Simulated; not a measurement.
# What PBE and r²SCAN cost for LaTaO3

The system is a crystal of composition LaTaO3. A run at the r²SCAN level (5 atoms, 8×8×8 k mesh) needed 24 s, on 1 thread of an Arm Neoverse V2.

Starting cell: 5 atoms, space group Amm2, edges of 4.005, 4.140 and 4.140 Å, angles of 99.2°, 90° and 90°, 13.55 Å³ per atom. Relaxation of cell and atoms, computed with an electronic-structure code. Settings: plane waves to 420 eV with PAW; a 4×4×4 k mesh; no spin polarisation. PBE took 31 s on 1 thread of an Arm Neoverse V2. Result: relaxed volume 13.48 Å³/atom, no gap.

Another cell: 5 atoms, space group Cmmm, edges of 4.068, 4.068 and 4.069 Å, angles of 90°, 90° and 91.5°, 13.46 Å³ per atom. Single point with forces and stress, run with an electronic-structure code. Settings: plane waves to 500 eV with PAW; an 8×8×8 k mesh; no spin polarisation. r²SCAN took 24 s on 1 thread of an Arm Neoverse V2. Result: no gap, pressure −3.5 GPa.

The r²SCAN run was launched with `dft run input.yaml --threads 1 --pin off --max-ram 2560MiB --backend cpu --events-out ev --progress --plain --runs-dir out`.

Times are wall-clock times, each measured once on a host shared with other jobs, which makes it rough. The program was a development build of December 2026, and later builds may differ in speed. Results belong to these settings; their convergence is not shown here.
